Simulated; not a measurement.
What PBE and CCSDT(Q) cost for AuF

AuF has 2 atoms, and is taken here with a charge of +1 and with spin multiplicity 4, which need not be its ground state. A run at the CCSDT(Q)/def2-TZVPP level (87 basis functions) took 2.1 min, on one NVIDIA H100 GPU and 2 threads of an AMD EPYC 7R13 (Zen 3).

Neighbour distances: Au–F 2.02 Å. Single points, run with an electronic-structure code. Settings: def2-TZVPP (87 functions); unrestricted; core potential.

Method    Energy (hartree)  Correlation energy (hartree)  Wall time  Hardware                                            Notes
PBE       −235.03034        –                             9.5 s      1 thread, AMD EPYC 7R13 (Zen 3)
B97M-V    −235.02739        –                             28 s       1 thread, AMD EPYC 7R13 (Zen 3)
r²SCAN    −235.09531        –                             29 s       1 thread, AMD EPYC 7R13 (Zen 3)                     also forces
HF        −233.81908        –                             7.5 s      1 thread, AMD EPYC 7R13 (Zen 3)
B3LYP     −235.12028        –                             2.8 s      1 thread, AMD EPYC 7R13 (Zen 3)
PBE0      −234.96997        –                             3.0 s      1 thread, AMD EPYC 7R13 (Zen 3)                     also forces
ωB97M-V   −234.95306        –                             21 s       1 thread, AMD EPYC 7R13 (Zen 3)                     also forces
B2PLYP    −234.80109        –                             21 s       1 thread, AMD EPYC 7R13 (Zen 3)                     5 frozen orbitals
RPA@PBE   −234.57653        −0.87041                      14 s       1 thread, AMD EPYC 7R13 (Zen 3)                     5 frozen orbitals
CCSDT(Q)  −234.35228        −0.53319                      2.1 min    1 × NVIDIA H100 + 2 threads, AMD EPYC 7R13 (Zen 3)  5 frozen orbitals

No ratio to PBE is drawn for the higher levels, because of different hardware or settings or searches for a lower state. The T1 diagnostic reaches 0.051, so coupled cluster is less dependable here than usual.

The CCSDT(Q) run was launched with:
    dft run in.yaml --threads 2 --pin off --events-out ev --progress --plain --max-ram 16896MiB --backend cuda --devices 0, --max-vram 18GiB

Each time is the wall time of a single run on a host shared with other jobs, which makes it rough. Other jobs may have used the GPU too. The times of the program are those of a development build of December 2026. Unless noted, its times include a search for a lower state from other starts. The results hold for the settings shown, and need not be converged.
